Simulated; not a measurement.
# CH3ClCuSn at 2 levels of theory: results, times and hardware

CH3ClCuSn has 7 atoms, and is taken here with a charge of +1 and with spin multiplicity 1. A run at the r²SCAN-D4/def2-SVP level (104 basis functions) needed 2.3 s, on 2 threads of an Intel Xeon Platinum 8259CL (Cascade Lake). Every run below took under ten seconds.

Neighbour distances include: Sn–C 2.17 Å, Cu–Cl 2.17 Å, Cu–C 1.99 Å, Cl–H 1.28 Å. Single points, computed with an electronic-structure code. Each one ran with 2 threads of an Intel Xeon Platinum 8259CL (Cascade Lake).
- r²SCAN-D4 (def2-SVP, 104 functions; no search from other starts; core potential): 2.3 s; energy −2354.28708 hartree, HOMO–LUMO gap 1.81 eV
- HF (STO-3G, 62 functions): 9.0 s; energy −8077.01079 hartree

No cost ratio is given, since the runs differ in settings.

The r²SCAN-D4/def2-SVP run was launched with `dft run input.yaml --threads 2 --pin off --max-ram 4350MiB --events-out events.jsonl --progress --plain --runs-dir runs`.

Times are wall-clock times, each measured once on a host shared with other jobs, which makes it rough. The program was a development build of December 2026, and later builds may differ in speed. Unless noted, its times include a search for a lower state from other starts. The results hold for the settings shown, and need not be converged.
